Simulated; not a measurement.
# How long does r²SCAN take for Zr32CoO64?

The system is a supercell of composition Zr32CoO64. A run at the r²SCAN level (97 atoms, 1×1×1 k mesh) took 2.1 min, on 8 threads of an Arm Neoverse N1. Every run below took under five minutes.

Cell: 97 atoms, edges of 10.241, 10.241 and 10.568 Å, angles of 90°, 11.43 Å³ per atom. Single points with forces, computed with an electronic-structure code. Settings: a 1×1×1 k mesh; spin-polarised; total moment held. Each one ran with 8 threads of an Arm Neoverse N1.
- PBE (plane waves to 420 eV with PAW (an earlier set); started from an earlier run): 21 s; gap 1.47 eV, largest force 0.028 eV/Å, net moment 1.00 μB
- r²SCAN (plane waves to 500 eV with PAW (an earlier set)): 2.1 min; gap 1.52 eV, net moment 1.00 μB

No ratio is drawn from the two times, since the runs differ in settings.

The r²SCAN run was launched with `dft run input.yaml --threads 8 --pin off --max-ram 19783MiB --backend cpu --events-out ev --progress --plain --runs-dir out`.

Times are wall-clock times, each measured once on a shared host, where other jobs can slow it. The program was a development build of December 2026, and later builds may differ in speed. With spin, its times can include a search for a lower state. Gaps lie between the cell's highest filled and lowest empty level on the k mesh. Some runs may not have reached the lowest state. The results hold for the settings shown, and need not be converged.
